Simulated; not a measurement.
# The cost of calculations on Si2H3O2

Si2H3O2 has 7 atoms, and is taken here with a charge of +1 and with spin multiplicity 1. A run at the CCSD(T)/def2-TZVPP level (188 basis functions) needed 50 s, on 2 threads of an Arm Neoverse V2. Every run below took under a minute.

Neighbour distances: Si–O 1.59 to 1.95 Å, Si–H 1.52 Å, O–H 0.97 Å. Single points, computed with an electronic-structure code. Settings: def2-TZVPP (188 functions). Hardware for each run: 2 threads of an Arm Neoverse V2.
- PBE-D4: 2.3 s; energy −730.63416 hartree
- r²SCAN-D4: 4.9 s; energy −730.94898 hartree
- B3LYP-D4: 3.2 s; energy −731.13887 hartree
- PBE0-D4: 3.1 s; energy −730.67919 hartree, HOMO–LUMO gap 4.07 eV
- ωB97M-V: 10 s; energy −731.01545 hartree
- CCSD(T) (12 frozen orbitals): 50 s; energy −729.94096 hartree, correlation energy −0.72135 hartree

At the same numerical settings on the same kind of machine, r²SCAN-D4 took about 2.2 times as long as PBE-D4, ωB97M-V about 4.4 times and CCSD(T) about 22 times.

The CCSD(T) run was launched with `dft run in.yaml --threads 2 --pin off --events-out ev --progress --plain --max-ram 4352MiB`.

Times are wall-clock times, each measured once on a host shared with other jobs, which makes it rough. The times of the program are those of a development build of December 2026. Unless noted, its times include a search for a lower state from other starts. The results hold for the settings shown, and need not be converged.
